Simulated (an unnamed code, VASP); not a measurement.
# The cost of calculations on HfSi3O8

The system is a crystal of composition HfSi3O8. A run at the HSE06 level (12 atoms, 4×4×4 k mesh) finished in 3.0 min in the unnamed code, on one NVIDIA H100 GPU and 2 threads of an AMD EPYC 7R13 (Zen 3).

Cell: 12 atoms, space group Pmm2, edges of 3.444, 5.815 and 5.822 Å, angles of 90°, 9.72 Å³ per atom. Single points with forces, stress and bands on a path, computed with the unnamed code. Settings: no spin polarisation. Hardware for each run: one NVIDIA H100 GPU and 2 threads of an AMD EPYC 7R13 (Zen 3).
- PBE (plane waves to 420 eV with PAW; 8×4×4 mesh): 24 s; gap 3.93 eV, pressure 7.5 GPa, largest force 0.450 eV/Å
- r²SCAN (plane waves to 500 eV with PAW; 8×4×4 mesh): 29 s; gap 4.67 eV, pressure 0.0 GPa, largest force 0.002 eV/Å
- HSE06 (plane waves to 420 eV with PAW; 4×4×4 mesh; also fields on a grid): 3.0 min; gap 5.72 eV, pressure −0.9 GPa, largest force 0.166 eV/Å
- PBE0 (plane waves to 420 eV with PAW; 4×4×4 mesh): 91 s; gap 6.48 eV, pressure −0.9 GPa, largest force 0.172 eV/Å

No ratio to PBE is drawn for r²SCAN, HSE06 or PBE0, since the runs differ in settings.

Starting cell: 12 atoms, space group Pmm2, edges of 3.538, 5.766 and 6.503 Å, angles of 90°, 11.05 Å³ per atom. Relaxation of cell and atoms, run with VASP 6.6.1. Settings: plane waves to 600 eV with PAW (Hf_pv, O, Si); a 6×4×4 k mesh; no spin polarisation; r²SCAN with 4 MPI ranks on an AMD EPYC 9R45 (Zen 5). Result: relaxed volume 9.61 Å³/atom, gap 4.61 eV.

r²SCAN includes a first step with PBE.

Each step of the r²SCAN (VASP) run was launched with `mpirun -np 4 vasp_std > vasp.out`.

Each time is the wall time of a single run on a shared host, where other jobs can slow it. Other jobs may have used the GPU too. The times of the unnamed code are those of a development build of December 2026. Gaps are read on the k mesh, which can miss the band edges. Results belong to these settings; their convergence is not shown here.
